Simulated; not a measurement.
# C4H7BO at 3 levels of theory: results, times and hardware

C4H7BO (SMILES BC1CC1C=O) has 13 atoms, and is taken here as neutral and with spin multiplicity 1. A run at the CCSD(T)/def2-SVP level (119 basis functions) took 7.8 s, on 2 threads of an Intel Xeon 6975P-C (Granite Rapids).

Neighbour distances include: C–O 1.21 Å, C–C 1.49 to 1.56 Å, B–C 1.54 Å, C–H 1.09 to 1.12 Å. Single points, run with an electronic-structure code. Each run used 2 threads of an Intel Xeon 6975P-C (Granite Rapids).
- MP2 (def2-TZVPP, 284 functions; 6 frozen orbitals): 5.7 s; energy −256.11721 hartree, correlation energy −0.98297 hartree
- CCSD(T) (def2-SVP, 119 functions; 6 frozen orbitals): 7.8 s; energy −255.72960 hartree, correlation energy −0.88323 hartree

No cost ratio is given, since the runs differ in settings.

Another geometry was used too. Neighbour distances include: C–O 1.20 Å, C–C 1.47 to 1.54 Å, B–C 1.54 Å, C–H 1.08 to 1.11 Å. Single point, computed with an electronic-structure code. Settings: def2-SVP (119 functions); no search from other starts. r²SCAN-D4 took 1.4 s on 2 threads of an Intel Xeon 6975P-C (Granite Rapids). Result: energy −256.30718 hartree, HOMO–LUMO gap 3.77 eV.

The CCSD(T)/def2-SVP run was launched with `dft run input.yaml --threads 2 --pin off --max-ram 5220MiB --events-out events.jsonl --progress --plain --runs-dir runs`.

Times are wall-clock times, each measured once on a shared host, where other jobs can slow it. The program was a development build of December 2026, and later builds may differ in speed. Unless noted, its times include a search for a lower state from other starts. The results hold for the settings shown, and need not be converged.
